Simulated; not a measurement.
# The cost of calculations on InSi20H32

InSi20H32 has 53 atoms, and is taken here as neutral and with spin multiplicity 2. A run at the PBE-QIDH/def2-SVP level (546 basis functions) needed 23 s, on one NVIDIA H100 GPU and 2 threads of an AMD EPYC 7R13 (Zen 3), building on an earlier run. Every run below took under a minute.

Neighbour distances: In–Si 2.57 to 2.65 Å, Si–Si 2.35 to 2.37 Å, Si–H 1.50 to 1.52 Å. Single points, run with an electronic-structure code. Settings: unrestricted; no search from other starts. Each one ran with one NVIDIA H100 GPU and 2 threads of an AMD EPYC 7R13 (Zen 3).

| Method | Basis | Energy (hartree) | Dipole (D) | Wall time | Notes |
| --- | --- | --- | --- | --- | --- |
| LDA | def2-SVP (546 functions) | −5973.88964 | – | 15 s | density fitting; core potential; started from an earlier run |
| revPBE-D4 | def2-SVP (546 functions) | −5996.62955 | – | 16 s | density fitting; core potential; started from an earlier run |
| r²SCAN-D4 | def2-SVP (546 functions) | −5997.17686 | – | 28 s | density fitting; core potential; started from an earlier run |
| HF | STO-3G (239 functions) | −11413.99572 | – | 12 s |  |
| PBE0-D4 | def2-SVP (546 functions) | −5995.25257 | 0.69 | 22 s | density fitting; core potential; started from an earlier run; also forces |
| PBE-QIDH | def2-SVP (546 functions) | −5992.95959 | – | 23 s | 104 frozen orbitals; density fitting; core potential; started from an earlier run |

No ratio to LDA/def2-SVP is drawn for r²SCAN-D4/def2-SVP, PBE0-D4/def2-SVP or PBE-QIDH/def2-SVP, because of different settings or a start from an earlier run.

The PBE-QIDH/def2-SVP run was launched with `dft run in.yaml --threads 2 --pin off --events-out ev --progress --plain --max-ram 32768MiB --backend cuda --devices 0, --max-vram 18GiB`.

Times are wall-clock times, each measured once on a shared host, where other jobs can slow it. Other jobs may have used the GPU too. The times of the program are those of a development build of December 2026. Results belong to these settings; their convergence is not shown here.
